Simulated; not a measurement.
The cost of calculations on CFLiO2

CFLiO2 has 5 atoms, and is taken here as neutral and with spin multiplicity 3, which need not be its ground state. A run at the CCSD(T)/def2-TZVPP level (143 basis functions) finished in 94 s, on 1 thread of an Arm Neoverse V1. Every run below took under five minutes.

Neighbour distances: C–F 1.37 Å, C–O 1.36 Å, Li–O 1.85 Å, Li–C 2.29 Å. Single point, computed with an electronic-structure code. Settings: def2-TZVPP (143 functions); unrestricted. CCSD(T) (4 frozen orbitals) took 94 s on 1 thread of an Arm Neoverse V1. Result: energy −295.47346 hartree, correlation energy −0.91677 hartree.

Another geometry was used too. Neighbour distances: C–F 1.35 Å, C–O 1.22 Å, Li–O 1.84 Å, Li–C 2.03 Å. Single point, run with an electronic-structure code. Settings: def2-SVP (65 functions); unrestricted; no search from other starts. r²SCAN-D4 took 4.5 s on 1 thread of an Arm Neoverse V1. Result: energy −295.42847 hartree.

The CCSD(T)/def2-TZVPP run was launched with:
    dft run input.yaml --threads 1 --pin off --max-ram 2610MiB --events-out events.jsonl --progress --plain --runs-dir runs

Times are wall-clock times, each measured once on a shared host, where other jobs can slow it. The program was a development build of December 2026, and later builds may differ in speed. Unless noted, its times include a search for a lower state from other starts. The results hold for the settings shown, and need not be converged.
